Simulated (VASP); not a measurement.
# How long does r²SCAN take for FeCF3?

The system is a crystal of composition FeCF3. A run at the r²SCAN level (10 atoms, 7×7×7 k mesh) needed 26 min in VASP, with 1 MPI rank on an Intel Xeon Platinum 8481C (Sapphire Rapids).

Cell: 10 atoms, space group R-3c, edges of 4.680, 4.680 and 5.293 Å, angles of 63.8°, 90° and 60°, 8.63 Å³ per atom. Single point with forces and stress, computed with VASP 6.6.1. Settings: plane waves to 600 eV with PAW (C, F, Fe); an 8×9×7 k mesh; no spin polarisation; symmetry off. LDA took 24 min with 1 MPI rank on an Intel Xeon. Result: no gap, pressure 26.7 GPa, largest force 2.345 eV/Å.

The forces show that the atoms are well away from equilibrium.

Another cell: 10 atoms, space group R-3c, edges of 4.639, 4.639 and 5.197 Å, angles of 63.5°, 116.5° and 120°, 8.30 Å³ per atom. Single point with forces and stress, computed with VASP 6.6.1. Settings: plane waves to 660 eV with PAW (C, F, Fe); a 7×7×7 k mesh; no spin polarisation. r²SCAN took 26 min with 1 MPI rank on an Intel Xeon Platinum 8481C (Sapphire Rapids). Result: no gap, pressure 46.2 GPa, largest force 3.432 eV/Å.

The forces show that the atoms are well away from equilibrium. The time of r²SCAN includes a first step with PBE, which took 7.0 min.

Each step of the r²SCAN run was launched with `mpirun -np 1 vasp_std > vasp.out`.

Times are wall-clock times, each measured once on a shared host, where other jobs can slow it. Results belong to these settings; their convergence is not shown here.
